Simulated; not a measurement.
# C4H6BFGe: results and run times by method

C4H6BFGe (SMILES FC1=C[B]([GeH3])C=C1) has 13 atoms, and is taken here as neutral and with spin multiplicity 1. A run at the r²SCAN-D4/def2-SVP level (146 basis functions) needed 4.2 s, on 2 threads of an Arm Neoverse V1.

Neighbour distances include: B–Ge 2.00 Å, C–F 1.34 Å, C–C 1.33 to 1.48 Å, B–C 1.56 to 1.58 Å. Single points, computed with an electronic-structure code. Each one ran with 2 threads of an Arm Neoverse V1.

| Method | Basis | Energy (hartree) | HOMO–LUMO gap (eV) | Wall time | Notes |
| --- | --- | --- | --- | --- | --- |
| r²SCAN-D4 | def2-SVP (146 functions) | −2357.02785 | 1.94 | 4.2 s | no search from other starts |
| HF | STO-3G (54 functions) | −2327.22982 | – | 0.46 s |  |

No ratio is drawn from the two times, since the runs differ in settings.

The r²SCAN-D4/def2-SVP run was launched with `dft run input.yaml --threads 2 --pin off --max-ram 5220MiB --events-out events.jsonl --progress --plain --runs-dir runs`.

Times are wall-clock times, each measured once on a shared host, where other jobs can slow it. The times of the program are those of a development build of December 2026. Unless noted, its times include a search for a lower state from other starts. The results hold for the settings shown, and need not be converged.
